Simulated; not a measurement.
# The cost of calculations on LiPt3

LiPt3 has 4 atoms, and is taken here with a charge of −1 and with spin multiplicity 3, which need not be its ground state. A run at the PBE0-D4/def2-TZVPD level (146 basis functions) needed 19 s, on 4 threads of an Arm Neoverse V1. Every run below took under a minute.

Neighbour distances: Pt–Pt 2.54 Å, Li–Pt 2.49 Å. Single points, computed with an electronic-structure code. Settings: def2-TZVPD (146 functions); unrestricted; no search from other starts; core potential. Hardware for each run: 4 threads of an Arm Neoverse V1.

| Method | Energy (hartree) | Wall time | Notes |
| --- | --- | --- | --- |
| PBE-D4 | −365.81243 | 18 s | started from an earlier run |
| r²SCAN-D4 | −365.83090 | 33 s | started from an earlier run |
| PBE0-D4 | −365.61876 | 19 s |  |

No ratio to PBE-D4 is drawn for r²SCAN-D4 or PBE0-D4, because of different settings or a start from an earlier run. The highest filled level lies above zero in at least one run, where the extra charge is then held only by the finite basis.

The PBE0-D4 run was launched with `dft run in.yaml --threads 4 --pin off --events-out ev --progress --plain --max-ram 3916MiB`.

Each time is the wall time of a single run on a host shared with other jobs, which makes it rough. The program was a development build of December 2026, and later builds may differ in speed. The results hold for the settings shown, and need not be converged.
